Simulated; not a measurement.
# Timings for C2H8BSeZn: HF and r²SCAN

C2H8BSeZn has 13 atoms, and is taken here with a charge of +1 and with spin multiplicity 1. A run at the r²SCAN-D4/def2-SVP level (145 basis functions) finished in 6.6 s, on 2 threads of an Intel Xeon at 2.5 GHz (Skylake/Cascade Lake). Every run below took under ten seconds.

Neighbour distances include: C–Se 1.95 Å, B–Se 2.08 Å, Zn–B 2.15 Å, B–C 1.58 Å. Single points, run with an electronic-structure code. Each run used 2 threads of an Intel Xeon at 2.5 GHz (Skylake/Cascade Lake).

| Method | Basis | Energy (hartree) | Wall time | Notes |
| --- | --- | --- | --- | --- |
| r²SCAN-D4 | def2-SVP (145 functions) | −4285.85003 | 6.6 s | no search from other starts |
| HF | STO-3G (59 functions) | −4234.53305 | 6.0 s |  |

No ratio is drawn from the two times, since the runs differ in settings.

The r²SCAN-D4/def2-SVP run was launched with `dft run input.yaml --threads 2 --pin off --max-ram 4350MiB --events-out events.jsonl --progress --plain --runs-dir runs`.

Times are wall-clock times, each measured once on a shared host, where other jobs can slow it. The times of the program are those of a development build of December 2026. Unless noted, its times include a search for a lower state from other starts. Results belong to these settings; their convergence is not shown here.
